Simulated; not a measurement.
# C5H10B2 at 2 levels of theory: results, times and hardware

C5H10B2 (SMILES BC1C(B)C2CC12) has 17 atoms, and is taken here as neutral and with spin multiplicity 1. A run at the r²SCAN-D4/def2-SVP level (148 basis functions) took 1.8 s, on 4 threads of an Arm Neoverse V1. Every run below took under ten seconds.

Neighbour distances: C–C 1.50 to 1.61 Å, B–C 1.56 Å, C–H 1.08 to 1.09 Å, B–H 1.17 Å. Single points, computed with an electronic-structure code. Each one ran with 4 threads of an Arm Neoverse V1.

| Method | Basis | Energy (hartree) | Wall time | Notes |
| --- | --- | --- | --- | --- |
| r²SCAN-D4 | def2-SVP (148 functions) | −245.78387 | 1.8 s | no search from other starts |
| HF | STO-3G (45 functions) | −241.50356 | 0.20 s |  |

No ratio is drawn from the two times, since the runs differ in settings.

The r²SCAN-D4/def2-SVP run was launched with `dft run input.yaml --threads 4 --pin off --max-ram 7830MiB --events-out events.jsonl --progress --plain --runs-dir runs`.

Each time is the wall time of a single run on a shared host, where other jobs can slow it. The program was a development build of December 2026, and later builds may differ in speed. Unless noted, its times include a search for a lower state from other starts. The results hold for the settings shown, and need not be converged.
